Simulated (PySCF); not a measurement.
# The cost of calculations on C5H12FPSi

C5H12FPSi (SMILES CP1CC[SiH](F)CC1) has 20 atoms, and is taken here as neutral and with spin multiplicity 1. An NMR calculation at the B3LYP/pcSseg-1 level (210 basis functions) took 34 s in PySCF, on 1 thread of an Arm Neoverse V1. Every run below took under a minute.

Neighbour distances include: Si–F 1.63 Å, C–P 1.85 to 1.87 Å, Si–C 1.87 Å, C–C 1.53 Å. NMR calculations, computed with PySCF 2.14.0 (with in-house routines). Settings: pcSseg-1 (210 functions); density fitting. Hardware for each run: 1 thread of an Arm Neoverse V1.
- B3LYP: 34 s; mean C shielding 158.7 ppm, mean H shielding 29.95 ppm, HOMO–LUMO gap 6.86 eV
- PBE0 (continuum solvent, chloroform): 35 s; mean C shielding 165.8 ppm, mean H shielding 29.73 ppm, HOMO–LUMO gap 7.37 eV

No ratio is drawn from the two times, since the runs differ in settings.

Each time is the wall time of a single run on a host shared with other jobs, which makes it rough. Results belong to these settings; their convergence is not shown here.
